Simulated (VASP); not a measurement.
How long does r²SCAN take for Na4ICl3?

The system is a crystal of composition Na4ICl3. A run at the r²SCAN level (8 atoms, 6×6×6 k mesh) took 14 min in VASP, with 1 MPI rank on an Intel Xeon (Emerald Rapids).

Cell: 8 atoms, space group I4/mmm, edges of 7.250 Å, angles of 131.2°, 131.2° and 71.5°, 26.38 Å³ per atom. Single points with forces and stress, run with VASP 6.6.1. Settings: a 6×6×6 k mesh; no spin polarisation.

Method  Basis                       Gap (eV)  Pressure (GPa)  Largest force (eV/Å)  Wall time  Hardware
PBE     PAW (Cl, I, Na_pv), 520 eV  4.36      0.0             0.003                 5.3 min    1 MPI rank, Intel Xeon
r²SCAN  PAW (Cl, I, Na_pv), 550 eV  5.11      −1.0            0.010                 14 min     1 MPI rank, Intel Xeon (Emerald Rapids)

No cost ratio is given, since the runs differ in hardware and settings. The time of r²SCAN includes a first step with PBE, which took 4.0 min.

Each step of the r²SCAN run was launched with:
    mpirun -np 1 vasp_std > vasp.out

Each time is the wall time of a single run on a host shared with other jobs, which makes it rough. Gaps are read on the k mesh, which can miss the band edges. The results hold for the settings shown, and need not be converged.
